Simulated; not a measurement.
# What PBE and RPA@PBE cost for Ti3

Ti3 has 3 atoms, and is taken here as neutral and with spin multiplicity 1. A run at the RPA@PBE/def2-TZVP level (135 basis functions) needed 14 s, on 4 threads of an Arm Neoverse V1, building on an earlier run. Every run below took under a minute.

Neighbour distances: Ti–Ti 2.31 Å. Single points, run with an electronic-structure code. Settings: no search from other starts. Each run used 4 threads of an Arm Neoverse V1.

| Method | Basis | Energy (hartree) | Correlation energy (hartree) | HOMO–LUMO gap (eV) | Wall time | Notes |
| --- | --- | --- | --- | --- | --- | --- |
| PBE-D4 | def2-TZVP (135 functions) | −2547.52992 | – | 0.29 | 1.9 s | started from an earlier run |
| r²SCAN-D4 | def2-TZVP (135 functions) | −2548.03959 | – | 0.61 | 5.5 s | started from an earlier run |
| HF | STO-3G (54 functions) | −2518.77642 | – | 6.39 | 0.60 s |  |
| B3LYP-D4 | def2-TZVP (135 functions) | −2548.16215 | – | 1.64 | 7.5 s | started from an earlier run |
| BHLYP-D4 | def2-TZVP (135 functions) | −2547.90110 | – | 3.03 | 14 s | started from an earlier run |
| ωB97M-V | def2-TZVP (135 functions) | −2547.86512 | – | 5.23 | 53 s | started from an earlier run |
| MP2 | def2-TZVP (135 functions) | −2545.82270 | −1.01895 | – | 15 s | 15 frozen orbitals; started from an earlier run |
| RPA@PBE | def2-TZVP (135 functions) | −2546.47437 | −1.90289 | – | 14 s | 15 frozen orbitals; started from an earlier run |

No ratio to PBE-D4/def2-TZVP is drawn for the higher levels, because of a start from an earlier run.

The RPA@PBE/def2-TZVP run was launched with `dft run in.yaml --threads 4 --pin off --events-out ev --progress --plain --max-ram 3916MiB`.

Each time is the wall time of a single run on a shared host, where other jobs can slow it. The program was a development build of December 2026, and later builds may differ in speed. Results belong to these settings; their convergence is not shown here.
